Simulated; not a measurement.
How long does PBE0 take for Sn9H15?

Sn9H15 has 24 atoms, and is taken here with a charge of +1 and with spin multiplicity 3, which need not be its ground state. A run at the PBE0-D4/def2-TZVP level (540 basis functions) finished in 16 s, on one NVIDIA H100 GPU and 2 threads of an AMD EPYC 7R13 (Zen 3). Every run below took under a minute.

Neighbour distances: Sn–Sn 2.81 to 2.84 Å, Sn–H 1.73 to 1.75 Å. Single points, computed with an electronic-structure code. Settings: def2-TZVP (540 functions); unrestricted; no search from other starts; density fitting; core potential. Each run used one NVIDIA H100 GPU and 2 threads of an AMD EPYC 7R13 (Zen 3).

Method   Energy (hartree)  Wall time  Notes
PBE-D4   −1937.52786       23 s       started from an earlier run
B97M-V   −1937.54338       23 s       started from an earlier run
PBE0-D4  −1937.62172       16 s

No ratio to PBE-D4 is drawn for B97M-V or PBE0-D4, because of different settings or a start from an earlier run. A busy host probably lengthened the run of PBE-D4.

The PBE0-D4 run was launched with:
    dft run in.yaml --threads 2 --pin off --events-out ev --progress --plain --max-ram 32768MiB --backend cuda --devices 0, --max-vram 18GiB

Each time is the wall time of a single run on a host shared with other jobs, which makes it rough. Other jobs may have used the GPU too. The times of the program are those of a development build of December 2026. The results hold for the settings shown, and need not be converged.
